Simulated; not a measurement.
# Timings for NbN2H3ClF: LDA, CCSD(T) and more

NbN2H3ClF (SMILES [NH]=[Nb]([NH2])([F])[Cl]) has 8 atoms, and is taken here as neutral and with spin multiplicity 1. A run at the CCSD(T)/def2-TZVPP level (233 basis functions) needed 3.8 min, on 4 threads of an Arm Neoverse V1.

Neighbour distances: Nb–Cl 2.31 Å, Nb–F 1.88 Å, Nb–N 1.73 to 1.95 Å, N–H 1.01 Å. Single points, computed with an electronic-structure code. Settings: core potential. Each run used 4 threads of an Arm Neoverse V1.

| Method | Basis | Energy (hartree) | Correlation energy (hartree) | HOMO–LUMO gap (eV) | Dipole (D) | Wall time | Notes |
| --- | --- | --- | --- | --- | --- | --- | --- |
| LDA | def2-TZVPP (233 functions) | −725.54401 | – | 4.47 | – | 1.2 s |  |
| revPBE-D4 | def2-TZVPP (233 functions) | −728.58530 | – | 4.52 | – | 2.0 s |  |
| B97M-V | def2-TZVPP (233 functions) | −728.49710 | – | 4.97 | – | 9.0 s |  |
| r²SCAN-D4 | def2-TZVPP (233 functions) | −728.57084 | – | 4.92 | 2.84 | 5.5 s | also forces |
| BHLYP-D4 | def2-TZVPP (233 functions) | −728.44418 | – | 8.89 | – | 3.2 s |  |
| HSE06-D4 | def2-TZVPP (233 functions) | −728.25833 | – | 5.93 | – | 3.1 s |  |
| PBE0-D4 | def2-TZVPP (233 functions) | −728.27653 | – | 6.71 | – | 2.7 s |  |
| PBE-QIDH | def2-TZVPP (233 functions) | −728.10250 | – | – | – | 6.0 s | 8 frozen orbitals |
| MP2 | def2-QZVPP (412 functions) | −727.74253 | −1.46494 | – | – | 15 s | 8 frozen orbitals |
| RPA@PBE | def2-TZVPP (233 functions) | −728.16932 | −2.00165 | – | – | 5.5 s | 8 frozen orbitals |
| CCSD(T) | def2-TZVPP (233 functions) | −727.64880 | −1.39833 | – | – | 3.8 min | 8 frozen orbitals |

At the same numerical settings on the same kind of machine, PBE-QIDH/def2-TZVPP took about 4.8 times as long as LDA/def2-TZVPP, RPA@PBE/def2-TZVPP about 4.4 times and CCSD(T)/def2-TZVPP about 180 times. No ratio to LDA/def2-TZVPP is drawn for r²SCAN-D4/def2-TZVPP or MP2/def2-QZVPP, since the runs differ in settings.

The CCSD(T)/def2-TZVPP run was launched with `dft run in.yaml --threads 4 --pin off --events-out ev --progress --plain --max-ram 10444MiB`.

Each time is the wall time of a single run on a shared host, where other jobs can slow it. The program was a development build of December 2026, and later builds may differ in speed. Unless noted, its times include a search for a lower state from other starts. The results hold for the settings shown, and need not be converged.
